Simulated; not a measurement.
Timings for Sr3As2O8: PBE, HSE06 and more

The system is a crystal of composition Sr3As2O8. A run at the HSE06 level (13 atoms, 4×4×4 k mesh) took 2.6 min, on one NVIDIA H100 GPU and 1 thread of an AMD EPYC 7R13 (Zen 3).

Cell: 13 atoms, space group R-3m, edges of 7.425 Å, angles of 44.2°, 13.91 Å³ per atom. Single points with forces, stress and bands on a path, computed with an electronic-structure code. Settings: no spin polarisation. Each run used one NVIDIA H100 GPU and 1 thread of an AMD EPYC 7R13 (Zen 3).

Method  Basis        k mesh  Gap (eV)  Pressure (GPa)  Largest force (eV/Å)  Wall time  Notes
PBE     PAW, 420 eV  6×6×6   4.31      4.9             0.652                 68 s
r²SCAN  PAW, 500 eV  6×6×6   5.03      0.0             0.002                 15 s
HSE06   PAW, 420 eV  4×4×4   6.15      −0.3            0.261                 2.6 min    also fields on a grid
PBE0    PAW, 420 eV  4×4×4   6.89      −0.4            0.255                 3.3 min    also fields on a grid

No ratio to PBE is drawn for r²SCAN, HSE06 or PBE0, since the runs differ in settings. A busy host probably lengthened the run of PBE.

Starting cell: 13 atoms, space group R-3m, edges of 7.493 Å, angles of 44.5°, 14.44 Å³ per atom. Relaxation of cell and atoms, run with an electronic-structure code. Settings: plane waves to 500 eV with PAW; a 6×6×6 k mesh; no spin polarisation. r²SCAN took 80 s on one NVIDIA H100 GPU and 1 thread of an AMD EPYC 7R13 (Zen 3). Result: relaxed volume 13.91 Å³/atom, gap 5.03 eV.

A busy host probably lengthened the run of r²SCAN.

Each time is the wall time of a single run on a shared host, where other jobs can slow it. Other jobs may have used the GPU too. The program was a development build of December 2026, and later builds may differ in speed. Gaps are read on the k mesh, which can miss the band edges. Results belong to these settings; their convergence is not shown here.
